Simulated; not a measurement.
# Timings for C4H5ClF2: r²SCAN, CCSD(T) and more

C4H5ClF2 (SMILES C=C(C)C(F)(F)Cl) has 12 atoms, and is taken here as neutral and with spin multiplicity 1. A run at the CCSD(T)/def2-SVP level (127 basis functions) needed 34 s, on 2 threads of an Intel Xeon at 2.7 GHz. Every run below took under a minute.

Neighbour distances: C–Cl 1.81 Å, C–F 1.34 to 1.35 Å, C–C 1.34 to 1.51 Å, C–H 1.09 to 1.10 Å. Single points, computed with an electronic-structure code. Each run used 2 threads of an Intel Xeon at 2.7 GHz.

| Method | Basis | Energy (hartree) | Correlation energy (hartree) | Wall time | Notes |
| --- | --- | --- | --- | --- | --- |
| MP2 | def2-TZVPP (298 functions) | −814.24035 | −1.34301 | 17 s | 11 frozen orbitals |
| CCSD(T) | def2-SVP (127 functions) | −813.44502 | −1.12721 | 34 s | 11 frozen orbitals |

No cost ratio is given, since the runs differ in settings.

Another geometry was used too. Neighbour distances: C–Cl 1.80 Å, C–F 1.34 to 1.35 Å, C–C 1.32 to 1.50 Å, C–H 1.08 to 1.09 Å. Single point, computed with an electronic-structure code. Settings: def2-SVP (127 functions); no search from other starts. r²SCAN-D4 took 2.2 s on 2 threads of an Intel Xeon at 2.7 GHz. Result: energy −814.68676 hartree.

The CCSD(T)/def2-SVP run was launched with `dft run input.yaml --threads 2 --pin off --max-ram 4350MiB --events-out events.jsonl --progress --plain --runs-dir runs`.

Each time is the wall time of a single run on a shared host, where other jobs can slow it. The times of the program are those of a development build of December 2026. Unless noted, its times include a search for a lower state from other starts. Results belong to these settings; their convergence is not shown here.
